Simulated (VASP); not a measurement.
# How long does r²SCAN take for RuIrSi3?

The system is a crystal of composition RuIrSi3. A run at the r²SCAN level (5 atoms, 10×10×4 k mesh) took 7.1 min in VASP, with 1 MPI rank on an AMD EPYC (Zen 5).

Cell: 5 atoms, space group P4/mmm, edges of 3.232, 3.232 and 7.615 Å, angles of 90°, 15.91 Å³ per atom. Single points with forces and stress, run with VASP 6.6.1. Settings: a 10×10×4 k mesh; no spin polarisation.
- PBE (plane waves to 500 eV with PAW (Ir, Ru_pv, Si); also fields on a grid): 2.2 min with 1 MPI rank on an Intel Xeon Platinum 8481C (Sapphire Rapids); no gap, pressure 0.2 GPa, largest force 0.011 eV/Å
- r²SCAN (plane waves to 550 eV with PAW (Ir, Ru_pv, Si)): 7.1 min with 1 MPI rank on an AMD EPYC (Zen 5); no gap, pressure −2.6 GPa, largest force 0.061 eV/Å

No ratio is drawn from the two times, since the runs differ in hardware and settings. The time of r²SCAN includes a first step with PBE, which took 98 s.

Each step of the r²SCAN run was launched with `mpirun -np 1 vasp_std > vasp.out`.

Each time is the wall time of a single run on a shared host, where other jobs can slow it. The results hold for the settings shown, and need not be converged.
